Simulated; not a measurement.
# The cost of calculations on C3H3GaO

C3H3GaO has 8 atoms, and is taken here as neutral and with spin multiplicity 1. A run at the r²SCAN-D4/def2-SVP level (103 basis functions) took 1.8 s, on 2 threads of an Arm Neoverse V1. Every run below took under ten seconds.

Neighbour distances: Ga–C 2.08 Å, C–O 1.21 Å, C–C 1.21 Å, C–H 1.06 to 1.11 Å. No bond of normal length joins C2HGa and CH2O, which come within 2.68 Å. Single points, run with an electronic-structure code. Each run used 2 threads of an Arm Neoverse V1.

| Method | Basis | Energy (hartree) | Wall time | Notes |
| --- | --- | --- | --- | --- |
| r²SCAN-D4 | def2-SVP (103 functions) | −2115.56205 | 1.8 s | no search from other starts |
| HF | STO-3G (41 functions) | −2088.44363 | 0.66 s |  |

No ratio is drawn from the two times, since the runs differ in settings.

The r²SCAN-D4/def2-SVP run was launched with `dft run input.yaml --threads 2 --pin off --max-ram 4350MiB --events-out events.jsonl --progress --plain --runs-dir runs`.

Each time is the wall time of a single run on a host shared with other jobs, which makes it rough. The times of the program are those of a development build of December 2026. Unless noted, its times include a search for a lower state from other starts. The results hold for the settings shown, and need not be converged.
